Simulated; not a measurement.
# The cost of calculations on C3H9F3InN

C3H9F3InN has 17 atoms, and is taken here as neutral and with spin multiplicity 1. A run at the CCSD(T)/def2-TZVPP level finished in 21 s, on one NVIDIA H100 GPU and 4 threads of an AMD EPYC 7R13 (Zen 3). Every run below took under a minute.

Neighbour distances: In–F 1.96 Å, In–N 2.26 Å, C–N 1.47 Å, C–H 1.10 Å. Single points, computed with an electronic-structure code. Settings: def2-TZVPP; core potential.

| Method | Energy (hartree) | Dipole (D) | Wall time | Hardware | Notes |
| --- | --- | --- | --- | --- | --- |
| LDA | −660.67027 | 5.85 | 1.7 s | 8 threads, Intel Xeon 6975P-C (Granite Rapids) | also forces |
| PBE-D4 | −663.96705 | 5.73 | 2.3 s | 8 threads, Intel Xeon 6975P-C (Granite Rapids) | also forces |
| B97M-V | −664.36071 | 5.65 | 6.3 s | 8 threads, Intel Xeon 6975P-C (Granite Rapids) | also forces |
| r²SCAN-D4 | −664.32329 | 5.80 | 3.4 s | 8 threads, Intel Xeon 6975P-C (Granite Rapids) | also forces |
| B3LYP-D4 | −664.56945 | 5.83 | 4.7 s | 8 threads, Intel Xeon 6975P-C (Granite Rapids) | also forces |
| PBE0-D4 | −663.98360 | 5.83 | 4.4 s | 8 threads, Intel Xeon 6975P-C (Granite Rapids) | also forces |
| ωB97M-V | −664.25995 | 5.78 | 8.4 s | 8 threads, Intel Xeon 6975P-C (Granite Rapids) | also forces |
| PBE-QIDH | −663.71756 | – | 6.5 s | 8 threads, Intel Xeon 6975P-C (Granite Rapids) |  |
| MP2 | −662.92774 | – | 4.9 s | 8 threads, Intel Xeon 6975P-C (Granite Rapids) |  |
| CCSD(T) | −663.01985 | – | 21 s | 1 × NVIDIA H100 + 4 threads, AMD EPYC 7R13 (Zen 3) |  |

On like hardware and at like settings, r²SCAN-D4 took about 1.5 times as long as PBE-D4, and ωB97M-V about 3.7 times. No ratio to PBE-D4 is drawn for PBE-QIDH, MP2 or CCSD(T), since the runs differ in hardware or settings.

The MP2 run was launched with `dft run input.yaml --threads 8 --pin off --max-ram 18432MiB --backend cpu --events-out ev --progress --plain --runs-dir out`.

Each time is the wall time of a single run on a host shared with other jobs, which makes it rough. Other jobs may have used the GPU too. The program was a development build of December 2026, and later builds may differ in speed. Unless noted, its times include a search for a lower state from other starts. The results hold for the settings shown, and need not be converged.
